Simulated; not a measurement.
# C3H8MgO at 4 levels of theory: results, times and hardware

C3H8MgO (SMILES CC[CH2][Mg][OH]) has 13 atoms, and is taken here as neutral and with spin multiplicity 1. A run at the CCSD(T)/def2-SVP level (114 basis functions) needed 39 s, on 2 threads of an Intel Xeon at 2.5 GHz (Skylake/Cascade Lake). Every run below took under a minute.

Neighbour distances include: Mg–O 1.77 Å, Mg–C 2.10 Å, C–C 1.52 to 1.53 Å, O–H 0.95 Å. Single points, run with an electronic-structure code. Each run used 2 threads of an Intel Xeon at 2.5 GHz (Skylake/Cascade Lake).

| Method | Basis | Energy (hartree) | Correlation energy (hartree) | HOMO–LUMO gap (eV) | Dipole (D) | Wall time | Notes |
| --- | --- | --- | --- | --- | --- | --- | --- |
| PBE0 | def2-TZVPD (258 functions) | −394.20964 | – | 5.96 | 0.37 | 19 s | also forces |
| MP2 | def2-TZVPP (268 functions) | −393.82275 | −0.98455 | – | – | 20 s | 5 frozen orbitals |
| CCSD(T) | def2-SVP (114 functions) | −393.28264 | −0.73772 | – | – | 39 s | 5 frozen orbitals |

No ratio to PBE0/def2-TZVPD is drawn for MP2/def2-TZVPP or CCSD(T)/def2-SVP, since the runs differ in settings.

Another geometry was used too. Neighbour distances include: Mg–O 1.70 Å, Mg–C 2.08 Å, C–C 1.51 to 1.52 Å, O–H 0.95 Å. Single point, computed with an electronic-structure code. Settings: def2-SVP (114 functions); no search from other starts. r²SCAN-D4 took 9.1 s on 2 threads of an Intel Xeon at 2.5 GHz (Skylake/Cascade Lake). Result: energy −394.09104 hartree.

The CCSD(T)/def2-SVP run was launched with `dft run input.yaml --threads 2 --pin off --max-ram 4350MiB --events-out events.jsonl --progress --plain --runs-dir runs`.

Times are wall-clock times, each measured once on a host shared with other jobs, which makes it rough. The program was a development build of December 2026, and later builds may differ in speed. Unless noted, its times include a search for a lower state from other starts. Results belong to these settings; their convergence is not shown here.
